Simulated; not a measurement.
# The cost of calculations on B2SiH5

B2SiH5 has 8 atoms, and is taken here with a charge of −1 and with spin multiplicity 1. A run at the r²SCAN-D4/def2-SVPD level (104 basis functions) needed 0.68 s, on 2 threads of an Intel Xeon 6975P-C (Granite Rapids). Every run below took under ten seconds.

Neighbour distances: B–Si 1.68 Å, B–B 1.65 Å, Si–H 1.25 Å, B–H 1.16 to 1.39 Å. Single points, run with an electronic-structure code. Each one ran with 2 threads of an Intel Xeon 6975P-C (Granite Rapids).
- r²SCAN-D4 (def2-SVPD, 104 functions; no search from other starts): 0.68 s; energy −341.83923 hartree, HOMO–LUMO gap 2.42 eV
- HF (STO-3G, 24 functions): 0.08 s; energy −336.73196 hartree

No cost ratio is given, since the runs differ in settings. The highest filled level lies above zero in at least one run, where the extra charge is then held only by the finite basis.

The r²SCAN-D4/def2-SVPD run was launched with `dft run input.yaml --threads 2 --pin off --max-ram 4350MiB --events-out events.jsonl --progress --plain --runs-dir runs`.

Each time is the wall time of a single run on a host shared with other jobs, which makes it rough. The program was a development build of December 2026, and later builds may differ in speed. Unless noted, its times include a search for a lower state from other starts. Results belong to these settings; their convergence is not shown here.
